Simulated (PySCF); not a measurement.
# C5H11NSi: results and run times by method

C5H11NSi (SMILES CN=CC1C[SiH2]C1) has 18 atoms, and is taken here as neutral and with spin multiplicity 1. An NMR calculation at the PBE0/pcSseg-1 level (181 basis functions) needed 24 s in PySCF, on 1 thread of an Arm Neoverse V2.

Neighbour distances include: Si–C 1.89 to 1.90 Å, C–N 1.26 to 1.43 Å, C–C 1.50 to 1.57 Å, Si–H 1.50 Å. NMR calculations, computed with PySCF 2.14.0 (with in-house routines). Settings: pcSseg-1 (181 functions); density fitting. Each run used 1 thread of an Arm Neoverse V2.

| Method | Mean C shielding (ppm) | Mean H shielding (ppm) | HOMO–LUMO gap (eV) | Wall time | Notes |
| --- | --- | --- | --- | --- | --- |
| PBE0 | 126.6 | 27.97 | 7.18 | 24 s | continuum solvent, water |
| mPW1PW91 | 126.0 | 28.10 | 7.11 | 23 s |  |

No ratio is drawn from the two times, since the runs differ in settings.

Each time is the wall time of a single run on a host shared with other jobs, which makes it rough. The results hold for the settings shown, and need not be converged.
